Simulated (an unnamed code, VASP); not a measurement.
# Ga3SbP2 at 3 levels of theory: results, times and hardware

The system is a crystal of composition Ga3SbP2. A run at the HSE06 level (6 atoms, 6×6×2 k mesh) took 60 s in the unnamed code, on 4 threads of an Arm Neoverse V1.

Cell: 6 atoms, space group P3m1, edges of 4.017, 4.017 and 9.861 Å, angles of 90°, 90° and 120°, 22.96 Å³ per atom. Single points with forces and stress, run with the unnamed code. Settings: a 6×6×2 k mesh; no spin polarisation.
- PBE (plane waves to 420 eV with PAW): 2.1 s on 4 threads of an Arm Neoverse V1; no gap, pressure 2.4 GPa, largest force 0.154 eV/Å
- r²SCAN (plane waves to 500 eV with PAW): 9.3 s on 2 threads of an Arm Neoverse V2; gap 0.15 eV, pressure 0.0 GPa, largest force 0.004 eV/Å
- HSE06 (plane waves to 420 eV with PAW; also fields on a grid): 60 s on 4 threads of an Arm Neoverse V1; gap 0.50 eV, pressure 0.4 GPa, largest force 0.030 eV/Å
- HSE06 (plane waves to 420 eV with PAW; also bands on a path): 3.1 min on one NVIDIA H100 GPU and 2 threads of an AMD EPYC 7R13 (Zen 3); gap 0.50 eV, pressure 0.4 GPa, largest force 0.030 eV/Å

No ratio to PBE is drawn for r²SCAN, HSE06 (CPU) or HSE06 (GPU), since the runs differ in hardware or settings. HSE06 (CPU) gives a gap of 0.50 eV where PBE gives none.

Starting cell: 6 atoms, space group P3m1, edges of 4.059, 4.059 and 9.983 Å, angles of 90°, 90° and 120°, 23.74 Å³ per atom. Relaxation of cell and atoms, run with VASP 6.6.1. Settings: plane waves to 600 eV with PAW (Ga_d, P, Sb); a 6×6×2 k mesh; no spin polarisation; r²SCAN. Result: relaxed volume 22.95 Å³/atom, gap 0.11 eV.

The HSE06 (CPU) run was launched with `dft run input.yaml --threads 4 --pin off --max-ram 4608MiB --backend cpu --events-out ev --progress --plain --runs-dir out`.

Times are wall-clock times, each measured once on a shared host, where other jobs can slow it. Other jobs may have used the GPU too. The times of the unnamed code are those of a development build of December 2026. Gaps are read on the k mesh, which can miss the band edges. The results hold for the settings shown, and need not be converged.
